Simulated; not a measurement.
GaAlSiHF2: results and run times by method

GaAlSiHF2 has 6 atoms, and is taken here with a charge of +1 and with spin multiplicity 1. A run at the r²SCAN-D4/def2-SVP level (101 basis functions) needed 1.7 s, on 1 thread of an Intel Xeon 6975P-C (Granite Rapids). Every run below took under ten seconds.

Neighbour distances: Al–Si 2.46 Å, Si–F 1.62 Å, Al–F 1.77 Å, Al–H 1.54 Å. No bond of normal length joins AlSiHF2 and Ga, which come within 2.32 Å. Single points, run with an electronic-structure code. Each one ran with 1 thread of an Intel Xeon 6975P-C (Granite Rapids).

Method     Basis                     Energy (hartree)  HOMO–LUMO gap (eV)  Wall time  Notes
r²SCAN-D4  def2-SVP (101 functions)  −2656.16079       1.24                1.7 s      no search from other starts
HF         STO-3G (47 functions)     −2621.95864       –                   1.8 s

No ratio is drawn from the two times, since the runs differ in settings.

The r²SCAN-D4/def2-SVP run was launched with:
    dft run input.yaml --threads 1 --pin off --max-ram 2610MiB --events-out events.jsonl --progress --plain --runs-dir runs

Each time is the wall time of a single run on a shared host, where other jobs can slow it. The program was a development build of December 2026, and later builds may differ in speed. Unless noted, its times include a search for a lower state from other starts. Results belong to these settings; their convergence is not shown here.
